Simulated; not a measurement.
What LDA and CCSD(T) cost for AlSiH4SOF

AlSiH4SOF (SMILES [F][Al]([SH])[O][SiH3]) has 9 atoms, and is taken here as neutral and with spin multiplicity 1. A run at the CCSD(T)/def2-TZVPP level (244 basis functions) took 2.0 min, on 4 threads of an Arm Neoverse V1. Every run below took under five minutes.

Neighbour distances include: Al–S 2.16 Å, Al–F 1.64 Å, Si–O 1.63 Å, Al–O 1.67 Å. Single points, computed with an electronic-structure code. Each one ran with 4 threads of an Arm Neoverse V1.

Method     Basis                       Energy (hartree)  Correlation energy (hartree)  HOMO–LUMO gap (eV)  Dipole (D)  Wall time  Notes
LDA        def2-TZVPP (244 functions)  −1103.14020       –                             4.92                –           1.2 s
revPBE-D4  def2-TZVPP (244 functions)  −1107.68341       –                             5.16                –           2.0 s
B97M-V     def2-TZVPP (244 functions)  −1107.63187       –                             5.58                –           9.5 s
r²SCAN-D4  def2-TZVPP (244 functions)  −1107.76957       –                             5.80                1.64        4.7 s      also forces
HSE06-D4   def2-TZVPP (244 functions)  −1107.34467       –                             6.37                –           3.5 s
LC-ωPBE    def2-TZVPP (244 functions)  −1107.53648       –                             12.05               –           2.6 s
PBE0-D4    def2-TZVPP (244 functions)  −1107.37267       –                             7.14                –           3.0 s
PBE-QIDH   def2-TZVPP (244 functions)  −1107.09491       –                             –                   –           5.5 s      17 frozen orbitals
MP2        def2-QZVPP (444 functions)  −1106.33788       −0.93049                      –                   –           17 s       17 frozen orbitals
RPA@PBE    def2-TZVPP (244 functions)  −1106.69715       −1.39523                      –                   –           5.0 s      17 frozen orbitals
CCSD(T)    def2-TZVPP (244 functions)  −1106.29696       −0.92666                      –                   –           2.0 min    17 frozen orbitals

At the same numerical settings on the same kind of machine, PBE-QIDH/def2-TZVPP took about 4.6 times as long as LDA/def2-TZVPP, RPA@PBE/def2-TZVPP about 4.1 times and CCSD(T)/def2-TZVPP about 100 times. No ratio to LDA/def2-TZVPP is drawn for r²SCAN-D4/def2-TZVPP or MP2/def2-QZVPP, since the runs differ in settings.

The CCSD(T)/def2-TZVPP run was launched with:
    dft run in.yaml --threads 4 --pin off --events-out ev --progress --plain --max-ram 10444MiB

Times are wall-clock times, each measured once on a shared host, where other jobs can slow it. The times of the program are those of a development build of December 2026. Unless noted, its times include a search for a lower state from other starts. The results hold for the settings shown, and need not be converged.
